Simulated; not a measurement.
# The cost of calculations on C8H21InO

C8H21InO has 31 atoms, and is taken here with a charge of +1 and with spin multiplicity 2. A run at the PBE0-D4/def2-TZVP level (455 basis functions) finished in 88 s, on 4 threads of an Arm Neoverse V1. Every run below took under five minutes.

Neighbour distances include: In–O 2.41 Å, In–C 2.20 to 2.21 Å, C–O 1.42 Å, C–C 1.53 Å. Single points, run with an electronic-structure code. Settings: def2-TZVP (455 functions); unrestricted; no search from other starts; core potential. Hardware for each run: 4 threads of an Arm Neoverse V1.

| Method | Energy (hartree) | Wall time | Notes |
| --- | --- | --- | --- |
| PBE-D4 | −582.16853 | 31 s | started from an earlier run |
| revPBE-D4 | −582.67923 | 37 s | started from an earlier run |
| PBE0-D4 | −582.21947 | 88 s |  |

No ratio to PBE-D4 is drawn for PBE0-D4, since the runs differ in settings.

The PBE0-D4 run was launched with `dft run in.yaml --threads 4 --pin off --events-out ev --progress --plain --max-ram 6963MiB`.

Times are wall-clock times, each measured once on a host shared with other jobs, which makes it rough. The times of the program are those of a development build of December 2026. The results hold for the settings shown, and need not be converged.
